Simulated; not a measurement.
# Timings for C2H11BFNSi: B97 and PBE-QIDH

C2H11BFNSi has 17 atoms, and is taken here with a charge of −1 and with spin multiplicity 2. A run at the PBE-QIDH/6-31G* level (110 basis functions) took 6.5 s, on 4 threads of an Intel Xeon 6975P-C (Granite Rapids). Every run below took under a minute.

Neighbour distances include: Si–N 1.81 Å, B–F 1.43 Å, B–N 1.69 Å, B–C 1.60 Å. Single point with forces, computed with an electronic-structure code. Settings: 6-31G* (110 functions); unrestricted. PBE-QIDH (10 frozen orbitals) took 6.5 s on 4 threads of an Intel Xeon 6975P-C (Granite Rapids). Result: energy −551.12856 hartree.

Another geometry was used too. Neighbour distances include: Si–N 1.69 Å, B–F 1.43 Å, B–C 1.49 to 1.61 Å, Si–H 1.41 to 1.65 Å. No bond of normal length joins C2H6BF and SiNH5, which come within 1.97 Å. The geometry need not be a minimum. Single point with forces, computed with an electronic-structure code. Settings: 6-31++G** (178 functions); unrestricted. B97 took 22 s on 4 threads of an Intel Xeon 6975P-C (Granite Rapids). Result: energy −551.58048 hartree.

The PBE-QIDH/6-31G* run was launched with `dft run in.yaml --threads 4 --pin off --events-out ev --progress --plain --max-ram 11315MiB`.

Each time is the wall time of a single run on a shared host, where other jobs can slow it. The program was a development build of December 2026, and later builds may differ in speed. Unless noted, its times include a search for a lower state from other starts. Results belong to these settings; their convergence is not shown here.
